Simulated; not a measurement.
# What LDA and HSE06 cost for B17SnO27

The system is a supercell of composition B17SnO27 with a charge of +1 per cell. A run at the HSE06 level (45 atoms, 1×1×1 shifted k mesh) needed 26 s, on 8 threads of an Arm Neoverse V2, building on an earlier run. Every run below took under a minute.

Cell: 45 atoms, edges of 7.531, 7.531 and 8.366 Å, angles of 90°, 90° and 120°, 9.13 Å³ per atom. Single points with forces, computed with an electronic-structure code. Settings: a 1×1×1 shifted k mesh; no spin polarisation. Each one ran with 8 threads of an Arm Neoverse V2.

| Method | Basis | Gap (eV) | Largest force (eV/Å) | Wall time | Notes |
| --- | --- | --- | --- | --- | --- |
| LDA | PAW (an earlier set), 420 eV | 4.03 | 0.341 | 2.6 s |  |
| r²SCAN | PAW (an earlier set), 500 eV | 4.79 | 0.329 | 4.9 s |  |
| HSE06 | PAW (an earlier set), 420 eV | 6.05 | 0.586 | 26 s | started from an earlier run; also populations and analysis of states |

No ratio to LDA is drawn for r²SCAN or HSE06, since the runs differ in settings. From LDA to HSE06 the gap goes from 4.03 to 6.05 eV.

The HSE06 run was launched with `dft run input.yaml --threads 8 --pin off --max-ram 19783MiB --backend cpu --events-out ev --progress --plain --runs-dir out`.

Times are wall-clock times, each measured once on a host shared with other jobs, which makes it rough. The times of the program are those of a development build of December 2026. Gaps lie between the cell's highest filled and lowest empty level on the k mesh. The 1×1×1 mesh is coarse, and a denser one would cost more. The results hold for the settings shown, and need not be converged.
